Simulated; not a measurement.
Timings for CH8BNOSi: PBE, CCSD(T) and more

CH8BNOSi (SMILES COB(N)[SiH3]) has 13 atoms, and is taken here as neutral and with spin multiplicity 1. A run at the CCSD(T)/def2-TZVPP level (278 basis functions) took 56 s, on 4 threads of an Intel Xeon 6975P-C (Granite Rapids).

Neighbour distances include: B–Si 2.04 Å, C–O 1.40 Å, B–O 1.37 Å, B–N 1.40 Å. Single points, run with an electronic-structure code. Hardware for each run: 4 threads of an Intel Xeon 6975P-C (Granite Rapids).

Method     Basis                       Energy (hartree)  Correlation energy (hartree)  HOMO–LUMO gap (eV)  Dipole (D)  Wall time  Notes
PBE-D4     def2-TZVPP (278 functions)  −487.00405        –                             5.54                1.13        1.8 s      also forces
r²SCAN-D4  def2-TZVPP (278 functions)  −487.26149        –                             6.07                1.08        2.9 s      also forces
B3LYP-D4   def2-TZVPP (278 functions)  −487.44888        –                             7.42                0.98        3.2 s      also forces
PBE0-D4    def2-TZVPP (278 functions)  −487.05128        –                             7.85                –           1.9 s
ωB97X-V    def2-TZVPP (278 functions)  −487.29346        –                             12.39               –           4.4 s
B2PLYP     def2-TZVPP (278 functions)  −487.11833        –                             –                   –           3.7 s      9 frozen orbitals
MP2        def2-QZVPP (538 functions)  −486.55280        −0.91347                      –                   –           16 s       9 frozen orbitals
CCSD(T)    def2-TZVPP (278 functions)  −486.55807        −0.93725                      –                   –           56 s       9 frozen orbitals

On like hardware and at like settings, r²SCAN-D4/def2-TZVPP took about 1.6 times as long as PBE-D4/def2-TZVPP, and B3LYP-D4/def2-TZVPP about 1.8 times. No ratio to PBE-D4/def2-TZVPP is drawn for the other higher levels, since the runs differ in settings.

The CCSD(T)/def2-TZVPP run was launched with:
    dft run in.yaml --threads 4 --pin off --events-out ev --progress --plain --max-ram 10444MiB

Times are wall-clock times, each measured once on a shared host, where other jobs can slow it. The program was a development build of December 2026, and later builds may differ in speed. Unless noted, its times include a search for a lower state from other starts. The results hold for the settings shown, and need not be converged.
